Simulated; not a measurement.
# The cost of calculations on Hf16Si16O63

The system is a supercell of composition Hf16Si16O63 with a charge of +2 per cell. A run at the HSE06 level (95 atoms, 1×1×1 k mesh) took 15 s, on one NVIDIA H100 GPU and 4 threads of an AMD EPYC 7R13 (Zen 3), building on an earlier run. Every run below took under a minute.

Cell: 95 atoms, edges of 11.159 Å, angles of 106.9°, 106.9° and 114.8°, 11.19 Å³ per atom. Single points with forces, computed with an electronic-structure code. Settings: a 1×1×1 k mesh; no spin polarisation. Each one ran with one NVIDIA H100 GPU and 4 threads of an AMD EPYC 7R13 (Zen 3).
- PBE (plane waves to 420 eV with PAW (an earlier set); started from an earlier run): 2.6 s; gap 4.22 eV, largest force 0.020 eV/Å
- r²SCAN (plane waves to 500 eV with PAW (an earlier set)): 8.5 s; gap 4.64 eV, largest force 0.369 eV/Å
- HSE06 (plane waves to 420 eV with PAW (an earlier set); started from an earlier run; also populations and analysis of states): 15 s; gap 5.88 eV, largest force 0.524 eV/Å

No ratio to PBE is drawn for r²SCAN or HSE06, since the runs differ in settings. From PBE to HSE06 the gap goes from 4.22 to 5.88 eV.

Times are wall-clock times, each measured once on a host shared with other jobs, which makes it rough. Other jobs may have used the GPU too. The times of the program are those of a development build of December 2026. Gaps lie between the cell's highest filled and lowest empty level on the k mesh. The 1×1×1 mesh is coarse, and a denser one would cost more. The results hold for the settings shown, and need not be converged.
